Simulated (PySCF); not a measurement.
C8H7O2S at 2 levels of theory: results, times and hardware

C8H7O2S (SMILES C=CCc1ccc(C(=O)[O-])s1) has 18 atoms, and is taken here with a charge of −1 and with spin multiplicity 1. A run at the PBE0-D3(BJ)/ma-def2-SVP level (237 basis functions) finished in 50 s in PySCF, on 1 thread of an Intel Xeon at 2.5 GHz. Every run below took under five minutes.

Neighbour distances: C–S 1.75 Å, C–O 1.25 to 1.26 Å, C–C 1.33 to 1.54 Å, C–H 1.08 to 1.10 Å. Single points, run with PySCF 2.14.0 (with in-house routines). Settings: ma-def2-SVP (237 functions); density fitting. Each run used 1 thread of an Intel Xeon at 2.5 GHz.

Method       Energy (hartree)  HOMO–LUMO gap (eV)  Wall time
M06-2X       −857.09213        6.28                98 s
PBE0-D3(BJ)  −856.66516        4.42                50 s

No ratio is drawn from the two times, since the runs differ in settings.

Times are wall-clock times, each measured once on a host shared with other jobs, which makes it rough. The results hold for the settings shown, and need not be converged.
